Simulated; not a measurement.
# What PBE and PBE0 cost for C10H9ClOs

C10H9ClOs has 21 atoms, and is taken here as neutral and with spin multiplicity 1. A run at the PBE0-D4/def2-TZVP level (441 basis functions) finished in 8.5 s, on one NVIDIA H100 GPU and 2 threads of an AMD EPYC 7R13 (Zen 3). Every run below took under ten seconds.

Neighbour distances: Os–C 2.20 to 2.24 Å, C–Cl 1.71 Å, C–C 1.43 to 1.46 Å, C–H 1.10 Å. Single points, run with an electronic-structure code. Settings: def2-TZVP (441 functions); no search from other starts; density fitting; core potential. Each run used one NVIDIA H100 GPU and 2 threads of an AMD EPYC 7R13 (Zen 3).
- LDA (started from an earlier run): 3.9 s; energy −932.43530 hartree, HOMO–LUMO gap 3.50 eV
- PBE-D4 (started from an earlier run): 6.0 s; energy −936.95728 hartree, HOMO–LUMO gap 3.55 eV
- r²SCAN-D4 (started from an earlier run): 4.3 s; energy −937.36371 hartree, HOMO–LUMO gap 3.96 eV
- LC-ωPBE (started from an earlier run): 4.9 s; energy −937.17648 hartree, HOMO–LUMO gap 10.55 eV
- PBE0-D4: 8.5 s; energy −936.97074 hartree, HOMO–LUMO gap 5.73 eV
- r²SCAN0-D4 (started from an earlier run): 6.5 s; energy −937.25315 hartree, HOMO–LUMO gap 6.01 eV

No ratio to PBE-D4 is drawn for the higher levels, because of different settings or a start from an earlier run.

The PBE0-D4 run was launched with `dft run in.yaml --threads 2 --pin off --events-out ev --progress --plain --max-ram 32768MiB --backend cuda --devices 0, --max-vram 18GiB`.

Each time is the wall time of a single run on a host shared with other jobs, which makes it rough. Other jobs may have used the GPU too. The times of the program are those of a development build of December 2026. Results belong to these settings; their convergence is not shown here.
